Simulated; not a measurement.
# The cost of calculations on C4H12MoS

C4H12MoS has 18 atoms, and is taken here as neutral and with spin multiplicity 1. A run at the CCSD(T)/def2-SVP level (165 basis functions) finished in 1.7 min, on 4 threads of an Arm Neoverse V1, building on an earlier run.

Neighbour distances: Mo–S 2.12 Å, Mo–C 2.11 to 2.19 Å, C–H 1.10 to 1.12 Å. Single points, computed with an electronic-structure code. Settings: no search from other starts. Each one ran with 4 threads of an Arm Neoverse V1.

| Method | Basis | Energy (hartree) | Correlation energy (hartree) | HOMO–LUMO gap (eV) | Wall time | Notes |
| --- | --- | --- | --- | --- | --- | --- |
| LDA | def2-TZVP (273 functions) | −623.09764 | – | 1.96 | 2.6 s | core potential; started from an earlier run |
| revPBE-D4 | def2-TZVP (273 functions) | −626.10869 | – | 2.04 | 4.4 s | core potential; started from an earlier run |
| B97M-V | def2-TZVP (273 functions) | −626.02065 | – | 2.49 | 20 s | core potential; started from an earlier run |
| r²SCAN-D4 | def2-TZVP (273 functions) | −626.03393 | – | 2.36 | 10 s | core potential; started from an earlier run |
| HF | STO-3G (68 functions) | −4485.69520 | – | 11.61 | 0.65 s |  |
| PBE0-D4 | def2-TZVP (273 functions) | −625.76113 | – | 4.08 | 6.5 s | core potential; started from an earlier run |
| MP2 | def2-TZVP (273 functions) | −624.90835 | −1.42537 | – | 7.0 s | 9 frozen orbitals; core potential; started from an earlier run |
| RPA@PBE | def2-TZVP (273 functions) | −625.59206 | −2.19406 | – | 13 s | 9 frozen orbitals; core potential; started from an earlier run |
| CCSD(T) | def2-SVP (165 functions) | −624.41610 | −1.26858 | – | 1.7 min | 9 frozen orbitals; core potential; started from an earlier run |

No ratio to LDA/def2-TZVP is drawn for the higher levels, because of different settings or a start from an earlier run.

The CCSD(T)/def2-SVP run was launched with `dft run in.yaml --threads 4 --pin off --events-out ev --progress --plain --max-ram 4787MiB`.

Each time is the wall time of a single run on a host shared with other jobs, which makes it rough. The program was a development build of December 2026, and later builds may differ in speed. The results hold for the settings shown, and need not be converged.
